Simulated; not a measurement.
# YBiCl6: results and run times by method

The system is a crystal of composition YBiCl6. A relaxation of cell and atoms at the r²SCAN+rVV10 level (8 atoms, 4×4×4 k mesh) took 43 s, on 4 threads of an Arm Neoverse V1. Every run below took under a minute.

Starting cell: 8 atoms, space group R-3m, edges of 5.890 Å, angles of 93°, 25.43 Å³ per atom. Relaxation of cell and atoms, run with an electronic-structure code. Further output: fields on a grid. Settings: plane waves to 500 eV with PAW; a 4×4×4 k mesh; no spin polarisation. r²SCAN+rVV10 took 43 s on 4 threads of an Arm Neoverse V1. Result: relaxed volume 25.90 Å³/atom, gap 1.93 eV.

Starting cell: 8 atoms, space group R-3m, edges of 6.196 Å, angles of 98.3°, 28.70 Å³ per atom. Relaxation of cell and atoms, computed with an electronic-structure code. Settings: plane waves to 420 eV with PAW; a 4×4×4 k mesh; no spin polarisation. PBEsol took 18 s on 4 threads of an Arm Neoverse V1. Result: relaxed volume 25.43 Å³/atom, gap 1.54 eV.

The r²SCAN+rVV10 run was launched with `dft run input.yaml --threads 4 --pin off --max-ram 4608MiB --backend cpu --events-out ev --progress --plain --runs-dir out`.

Each time is the wall time of a single run on a host shared with other jobs, which makes it rough. The program was a development build of December 2026, and later builds may differ in speed. Gaps are read on the k mesh, which can miss the band edges. Results belong to these settings; their convergence is not shown here.
